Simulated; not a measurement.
The cost of calculations on Ir6

Ir6 has 6 atoms, and is taken here with a charge of −1 and with spin multiplicity 2. A run at the RPA@PBE/def2-TZVPD level (258 basis functions) took 41 s, on 4 threads of an Intel Xeon Platinum 8488C (Sapphire Rapids), building on an earlier run. Every run below took under five minutes.

Neighbour distances: Ir–Ir 2.39 to 3.24 Å. Single points, computed with an electronic-structure code. Settings: def2-TZVPD (258 functions); unrestricted; no search from other starts; core potential; started from an earlier run. Hardware for each run: 4 threads of an Intel Xeon Platinum 8488C (Sapphire Rapids).

Method     Energy (hartree)  Correlation energy (hartree)  Wall time  Notes
PBE-D4     −626.57715        –                             40 s       also forces
r²SCAN-D4  −626.51161        –                             91 s
B3LYP-D4   −626.38293        –                             2.5 min
LC-ωPBE    −626.05275        –                             72 s
PBE0-D4    −626.08850        –                             2.8 min
PBE-QIDH   −625.02662        –                             2.5 min    no frozen orbitals
MP2        −623.35269        −2.69205                      2.4 min    no frozen orbitals
RPA@PBE    −624.13198        −3.94628                      41 s       no frozen orbitals

No ratio to PBE-D4 is drawn for the higher levels, since the runs differ in settings. ⟨S²⟩ of the unrestricted determinant reaches 7.00, against 0.75 for a pure spin state.

The RPA@PBE run was launched with:
    dft run in.yaml --threads 4 --pin off --events-out ev --progress --plain --max-ram 4787MiB

Times are wall-clock times, each measured once on a shared host, where other jobs can slow it. The program was a development build of December 2026, and later builds may differ in speed. Results belong to these settings; their convergence is not shown here.
